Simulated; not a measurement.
Ga96N95Br: results and run times by method

The system is a supercell of composition Ga96N95Br with a charge of +2 per cell. A run at the HSE06 level (192 atoms, 1×1×1 shifted k mesh) needed 3.7 min, on one NVIDIA GB200 GPU and 8 threads of an Arm Neoverse V2. Every run below took under five minutes.

Cell: 192 atoms, edges of 12.731, 16.538 and 10.371 Å, angles of 90°, 11.37 Å³ per atom. Single point with forces, populations and analysis of states, run with an electronic-structure code. Settings: plane waves to 420 eV with PAW; a 1×1×1 shifted k mesh; no spin polarisation; symmetry off. HSE06 took 3.7 min on one NVIDIA GB200 GPU and 8 threads of an Arm Neoverse V2. Result: gap 3.94 eV, largest force 0.120 eV/Å.

Starting cell: 192 atoms, edges of 12.731, 16.538 and 10.371 Å, angles of 90°, 11.37 Å³ per atom. Its atoms' positions may differ from those above. Relaxation of the atoms, run with an electronic-structure code. Further output: populations. Settings: plane waves to 420 eV with PAW; a 1×1×1 shifted k mesh; no spin polarisation; symmetry off. PBEsol took 16 s on one NVIDIA GB200 GPU and 8 threads of an Arm Neoverse V2. Result: gap 2.65 eV.

The HSE06 run was launched with:
    dft run in.yaml --threads 8 --pin off --max-ram 118750MiB --runs-dir r --events-out ev --progress --plain --backend cuda --devices 0, --max-vram 170GiB

Each time is the wall time of a single run on a shared host, where other jobs can slow it. Other jobs may have used the GPU too. The times of the program are those of a development build of December 2026. Gaps lie between the cell's highest filled and lowest empty level on the k mesh. The results hold for the settings shown, and need not be converged.
